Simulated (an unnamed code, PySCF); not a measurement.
# Timings for C6H10O2: r²SCAN, CCSD(T) and more

C6H10O2 (SMILES O=C1CCC(O)CC1) has 18 atoms, and is taken here as neutral and with spin multiplicity 1. A run at the CCSD(T)/def2-SVP level (162 basis functions) finished in 75 s in the unnamed code, on 4 threads of an Arm Neoverse V1.

Neighbour distances: C–O 1.21 to 1.41 Å, C–C 1.52 to 1.54 Å, O–H 0.97 Å, C–H 1.10 to 1.11 Å. Single points, run with the unnamed code. Each one ran with 4 threads of an Arm Neoverse V1.
- MP2 (def2-TZVPP, 388 functions; 8 frozen orbitals): 16 s; energy −384.37931 hartree, correlation energy −1.46949 hartree
- CCSD(T) (def2-SVP, 162 functions; 8 frozen orbitals): 75 s; energy −383.76963 hartree, correlation energy −1.29849 hartree

No cost ratio is given, since the runs differ in settings.

Another geometry was used too. Neighbour distances: C–O 1.19 to 1.41 Å, C–C 1.47 to 1.55 Å, O–H 1.00 Å, C–H 1.06 to 1.12 Å. The geometry need not be a minimum. NMR calculation, run with PySCF 2.14.0 (with in-house routines). Settings: pcSseg-1 (186 functions); density fitting; PBE0. Result: mean C shielding 117.1 ppm, mean H shielding 29.11 ppm, HOMO–LUMO gap 6.55 eV.

Another geometry was used too. Neighbour distances: C–O 1.20 to 1.41 Å, C–C 1.51 to 1.53 Å, O–H 0.96 Å, C–H 1.09 to 1.10 Å. Single point, computed with the unnamed code. Settings: def2-SVP (162 functions); no search from other starts. r²SCAN-D4 took 2.6 s on 4 threads of an Arm Neoverse V1. Result: energy −384.60580 hartree.

The CCSD(T)/def2-SVP run was launched with `dft run input.yaml --threads 4 --pin off --max-ram 8700MiB --events-out events.jsonl --progress --plain --runs-dir runs`.

Each time is the wall time of a single run on a shared host, where other jobs can slow it. The times of the unnamed code are those of a development build of December 2026. Unless noted, its times include a search for a lower state from other starts. Results belong to these settings; their convergence is not shown here.
